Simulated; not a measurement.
# The cost of calculations on Li5Al2

Li5Al2 has 7 atoms, and is taken here as neutral and with spin multiplicity 2. A run at the CCSD(T)/def2-TZVPD level (171 basis functions) needed 3.9 min, on 4 threads of an Intel Xeon Platinum 8488C (Sapphire Rapids), building on an earlier run.

Neighbour distances: Al–Al 2.60 Å, Li–Al 2.61 to 2.98 Å, Li–Li 3.15 Å. Single points, computed with an electronic-structure code. Settings: unrestricted; no search from other starts. Each run used 4 threads of an Intel Xeon Platinum 8488C (Sapphire Rapids).

| Method | Basis | Energy (hartree) | Correlation energy (hartree) | Dipole (D) | Wall time | Notes |
| --- | --- | --- | --- | --- | --- | --- |
| PBE-D4 | def2-TZVP (144 functions) | −522.10754 | – | 5.07 | 4.1 s | started from an earlier run; also forces |
| B97M-V | def2-TZVP (144 functions) | −522.47815 | – | – | 6.5 s | started from an earlier run |
| r²SCAN-D4 | def2-TZVP (144 functions) | −522.39930 | – | – | 10 s | started from an earlier run |
| HF | 6-31G (71 functions) | −521.00483 | – | – | 0.65 s |  |
| LC-ωPBE | def2-TZVP (144 functions) | −522.19705 | – | – | 9.0 s | started from an earlier run |
| PBE0-D4 | def2-TZVP (144 functions) | −522.16266 | – | – | 7.0 s | started from an earlier run |
| r²SCANh-D4 | def2-TZVP (144 functions) | −522.39237 | – | – | 16 s | started from an earlier run |
| B2PLYP | def2-TZVP (144 functions) | −522.19091 | – | – | 12 s | 10 frozen orbitals; started from an earlier run |
| MP2 | def2-TZVP (144 functions) | −521.41460 | −0.34910 | – | 3.5 s | 10 frozen orbitals; started from an earlier run |
| RPA@PBE | def2-TZVP (144 functions) | −521.77052 | −0.75316 | – | 3.7 s | 10 frozen orbitals; started from an earlier run |
| CCSD(T) | def2-TZVPD (171 functions) | −521.50473 | −0.43695 | – | 3.9 min | 10 frozen orbitals; started from an earlier run |

No ratio to PBE-D4/def2-TZVP is drawn for the higher levels, since the runs differ in settings. ⟨S²⟩ of the unrestricted determinant reaches 2.06, against 0.75 for a pure spin state. The T1 diagnostic reaches 0.093, so coupled cluster is less dependable here than usual.

The CCSD(T)/def2-TZVPD run was launched with `dft run in.yaml --threads 4 --pin off --events-out ev --progress --plain --max-ram 3916MiB`.

Times are wall-clock times, each measured once on a shared host, where other jobs can slow it. The program was a development build of December 2026, and later builds may differ in speed. The results hold for the settings shown, and need not be converged.
